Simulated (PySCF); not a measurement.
# The cost of calculations on C6H9NOS

C6H9NOS (SMILES N#CC1CCS(=O)CC1) has 18 atoms, and is taken here as neutral and with spin multiplicity 1. An NMR calculation at the PBE0/pcSseg-1 level (205 basis functions) finished in 32 s in PySCF, on 1 thread of an Intel Xeon Platinum 8581C (Emerald Rapids). Every run below took under a minute.

Neighbour distances include: S–O 1.46 Å, C–S 1.86 Å, C–N 1.14 Å, C–C 1.44 to 1.54 Å. NMR calculation, run with PySCF 2.14.0 (with in-house routines). Settings: pcSseg-1 (205 functions); density fitting; continuum solvent, acetonitrile. PBE0 took 32 s on 1 thread of an Intel Xeon Platinum 8581C (Emerald Rapids). Result: mean C shielding 136.9 ppm, mean H shielding 28.96 ppm, HOMO–LUMO gap 7.57 eV.

Another geometry was used too. Neighbour distances include: S–O 1.49 Å, C–S 1.83 Å, C–N 1.15 Å, C–C 1.46 to 1.54 Å. NMR calculation, computed with PySCF 2.14.0 (with in-house routines). Settings: pcSseg-1 (205 functions); density fitting. B3LYP took 31 s on 1 thread of an Intel Xeon Platinum 8581C (Emerald Rapids). Result: mean C shielding 132.2 ppm, mean H shielding 29.26 ppm, HOMO–LUMO gap 6.80 eV.

Times are wall-clock times, each measured once on a shared host, where other jobs can slow it. Results belong to these settings; their convergence is not shown here.
